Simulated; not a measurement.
# The cost of calculations on C4H4ClNO

C4H4ClNO (SMILES Cc1ocnc1Cl) has 11 atoms, and is taken here as neutral and with spin multiplicity 1. A run at the CCSD(T)/def2-SVP level (122 basis functions) needed 37 s, on 2 threads of an Intel Xeon at 2.5 GHz (Skylake/Cascade Lake). Every run below took under a minute.

Neighbour distances include: C–Cl 1.72 Å, C–O 1.36 to 1.38 Å, C–N 1.30 to 1.38 Å, C–C 1.38 to 1.48 Å. Single points, run with an electronic-structure code. Each one ran with 2 threads of an Intel Xeon at 2.5 GHz (Skylake/Cascade Lake).
- MP2 (def2-TZVPP, 284 functions; 11 frozen orbitals): 23 s; energy −743.96550 hartree, correlation energy −1.26079 hartree
- CCSD(T) (def2-SVP, 122 functions; 11 frozen orbitals): 37 s; energy −743.30735 hartree, correlation energy −1.08614 hartree

No cost ratio is given, since the runs differ in settings.

Another geometry was used too. Neighbour distances include: C–Cl 1.70 Å, C–O 1.34 to 1.36 Å, C–N 1.29 to 1.36 Å, C–C 1.37 to 1.48 Å. Single point, computed with an electronic-structure code. Settings: def2-SVP (122 functions); no search from other starts. r²SCAN-D4 took 4.2 s on 2 threads of an Intel Xeon at 2.5 GHz (Skylake/Cascade Lake). Result: energy −744.45233 hartree, HOMO–LUMO gap 4.94 eV.

The CCSD(T)/def2-SVP run was launched with `dft run input.yaml --threads 2 --pin off --max-ram 5220MiB --events-out events.jsonl --progress --plain --runs-dir runs`.

Each time is the wall time of a single run on a host shared with other jobs, which makes it rough. The times of the program are those of a development build of December 2026. Unless noted, its times include a search for a lower state from other starts. The results hold for the settings shown, and need not be converged.
